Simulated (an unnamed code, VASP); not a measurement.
# Timings for K2ScCPO7: PBE and r²SCAN

The system is a periodic cell of composition K2ScCPO7. A run at the r²SCAN level (24 atoms, 4×3×2 k mesh) finished in 1.7 min in the unnamed code, on 1 thread of an Arm Neoverse V2.

Cell: 24 atoms, space group P2_1/m, edges of 5.723, 6.911 and 9.783 Å, angles of 90°, 91° and 90°, 16.12 Å³ per atom. Single points with forces, stress, populations and field gradients, run with the unnamed code. Settings: a 4×3×2 k mesh; no spin polarisation. Each run used 1 thread of an Arm Neoverse V2.

| Method | Basis | Gap (eV) | Pressure (GPa) | Largest force (eV/Å) | Wall time | Notes |
| --- | --- | --- | --- | --- | --- | --- |
| PBE | PAW, 420 eV | 4.41 | −0.2 | 0.273 | 49 s |  |
| r²SCAN | PAW, 500 eV | 4.92 | −3.4 | 0.899 | 1.7 min | also fields on a grid |

No cost ratio is given, since the runs differ in settings.

The cell is the same as above. Single point with forces, stress and field gradients, run with VASP 6.6.1. Settings: plane waves to 520 eV with PAW (C, K_sv, O, P, Sc_sv); a 4×3×2 k mesh; no spin polarisation. r²SCAN result: gap 4.95 eV, pressure −3.1 GPa, largest force 0.652 eV/Å.

The forces show that the atoms are well away from equilibrium.

The r²SCAN (unnamed code) run was launched with `dft run input.yaml --threads 1 --pin off --max-ram 2560MiB --backend cpu --events-out ev --progress --plain --runs-dir out`.

Each time is the wall time of a single run on a host shared with other jobs, which makes it rough. The times of the unnamed code are those of a development build of December 2026. Gaps are read on the k mesh, which can miss the band edges. The results hold for the settings shown, and need not be converged.
